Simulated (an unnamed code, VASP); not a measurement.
Al16SiN15: results and run times by method

The system is a supercell of composition Al16SiN15 with a charge of +1 per cell. A run at the HSE06 level (32 atoms, 1×1×1 shifted k mesh) needed 10 s in the unnamed code, on 8 threads of an Intel Xeon Platinum 8488C (Sapphire Rapids), building on an earlier run.

Cell: 32 atoms, edges of 6.260, 6.260 and 10.035 Å, angles of 90°, 90° and 120°, 10.64 Å³ per atom. Single points with forces, run with the unnamed code. Settings: a 1×1×1 shifted k mesh; no spin polarisation. Each one ran with 8 threads of an Intel Xeon Platinum 8488C (Sapphire Rapids).

Method  Basis                         Gap (eV)  Largest force (eV/Å)  Wall time  Notes
PBE     PAW (an earlier set), 550 eV  1.12      0.018                 2.2 s
r²SCAN  PAW (an earlier set), 500 eV  1.36      0.140                 2.7 s
HSE06   PAW (an earlier set), 420 eV  2.09      0.219                 10 s       started from an earlier run; also populations and analysis of states

No ratio to PBE is drawn for r²SCAN or HSE06, since the runs differ in settings. At one k point in this cell, the results of HSE06 may be off.

The cell is the same as above. Single points with forces and stress, run with VASP 6.6.1. Settings: a 1×1×1 shifted k mesh; no spin polarisation.

Method  Basis                    Largest force (eV/Å)  Notes
PBE     PAW (Al, N, Si), 520 eV  0.431                 also fields on a grid
r²SCAN  PAW (Al, N, Si), 580 eV  0.549
HSE06   PAW (Al, N, Si), 520 eV  0.207                 PRECFOCK = Fast; symmetry off

The HSE06 (unnamed code) run was launched with:
    dft run input.yaml --threads 8 --pin off --max-ram 19783MiB --backend cpu --events-out ev --progress --plain --runs-dir out

Times are wall-clock times, each measured once on a shared host, where other jobs can slow it. The unnamed code was a development build of December 2026, and later builds may differ in speed. Gaps lie between the cell's highest filled and lowest empty level on the k mesh. The 1×1×1 mesh is coarse, and a denser one would cost more. The results hold for the settings shown, and need not be converged.
